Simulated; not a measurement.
# What r²SCAN and CCSD(T) cost for CH6AlFOSi

CH6AlFOSi (SMILES C[SiH2][O][AlH][F]) has 11 atoms, and is taken here as neutral and with spin multiplicity 1. A run at the CCSD(T)/def2-SVP level (108 basis functions) needed 9.3 s, on 2 threads of an Arm Neoverse V1. Every run below took under a minute.

Neighbour distances include: Al–F 1.66 Å, Si–O 1.66 Å, Al–O 1.68 Å, Si–C 1.87 Å. Single points, run with an electronic-structure code. Hardware for each run: 2 threads of an Arm Neoverse V1.
- PBE0 (def2-TZVPD, 257 functions; also forces): 11 s; energy −748.53702 hartree, HOMO–LUMO gap 7.92 eV, dipole 0.82 D
- MP2 (def2-TZVPP, 261 functions; 13 frozen orbitals): 6.3 s; energy −747.69596 hartree, correlation energy −0.86461 hartree
- CCSD(T) (def2-SVP, 108 functions; 13 frozen orbitals): 9.3 s; energy −747.10116 hartree, correlation energy −0.73279 hartree

No ratio to PBE0/def2-TZVPD is drawn for MP2/def2-TZVPP or CCSD(T)/def2-SVP, since the runs differ in settings.

Another geometry was used too. Neighbour distances include: Al–F 1.65 Å, Si–O 1.65 Å, Al–O 1.66 Å, Si–C 1.90 Å. Single point, computed with an electronic-structure code. Settings: def2-SVP (108 functions); no search from other starts. r²SCAN-D4 took 2.3 s on 2 threads of an Arm Neoverse V1. Result: energy −748.38406 hartree.

The CCSD(T)/def2-SVP run was launched with `dft run input.yaml --threads 2 --pin off --max-ram 4350MiB --events-out events.jsonl --progress --plain --runs-dir runs`.

Times are wall-clock times, each measured once on a shared host, where other jobs can slow it. The times of the program are those of a development build of December 2026. Unless noted, its times include a search for a lower state from other starts. The results hold for the settings shown, and need not be converged.
